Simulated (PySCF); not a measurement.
C3N3Pr at 2 levels of theory: results, times and hardware

C3N3Pr has 7 atoms, and is taken here with a charge of +1 and with spin multiplicity 1. A run at the ωB97X level (114 basis functions) took 9.6 s in PySCF, on 2 threads of an Arm Neoverse V1, building on an earlier run. Every run below took under a minute.

Neighbour distances: Pr–N 3.42 Å, Pr–C 2.25 Å, C–N 1.17 Å. Single points with forces, computed with PySCF 2.14.0. Settings: Pr lcecp-2-SVP with ECP47, C def2-SVP, N def2-SVP (114 functions); density fitting; one f electron in the core, outside the multiplicity; started from an earlier run. Each one ran with 2 threads of an Arm Neoverse V1.

Method  Energy (hartree)  HOMO–LUMO gap (eV)  Wall time
TPSS    −317.32161        3.06                11 s
ωB97X   −317.14329        9.40                9.6 s

No cost ratio is given, because of a start from an earlier run.

The ωB97X run was launched with:
    OMP_NUM_THREADS=2 python run.py

Each time is the wall time of a single run on a shared host, where other jobs can slow it. The results hold for the settings shown, and need not be converged.
